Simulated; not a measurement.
# GeH3SeF: results and run times by method

GeH3SeF (SMILES F[Se][GeH3]) has 6 atoms, and is taken here as neutral and with spin multiplicity 1. A run at the r²SCAN-D4/def2-SVP level (93 basis functions) took 1.4 s, on 2 threads of an Arm Neoverse V2.

Neighbour distances: Ge–Se 2.33 Å, Se–F 1.84 Å, Ge–H 1.50 Å. Single points, computed with an electronic-structure code. Each run used 2 threads of an Arm Neoverse V2.
- r²SCAN-D4 (def2-SVP, 93 functions; no search from other starts): 1.4 s; energy −4579.49287 hartree
- HF (STO-3G, 44 functions): 0.18 s; energy −4525.09475 hartree

No ratio is drawn from the two times, since the runs differ in settings.

The r²SCAN-D4/def2-SVP run was launched with `dft run input.yaml --threads 2 --pin off --max-ram 4350MiB --events-out events.jsonl --progress --plain --runs-dir runs`.

Each time is the wall time of a single run on a shared host, where other jobs can slow it. The times of the program are those of a development build of December 2026. Unless noted, its times include a search for a lower state from other starts. The results hold for the settings shown, and need not be converged.
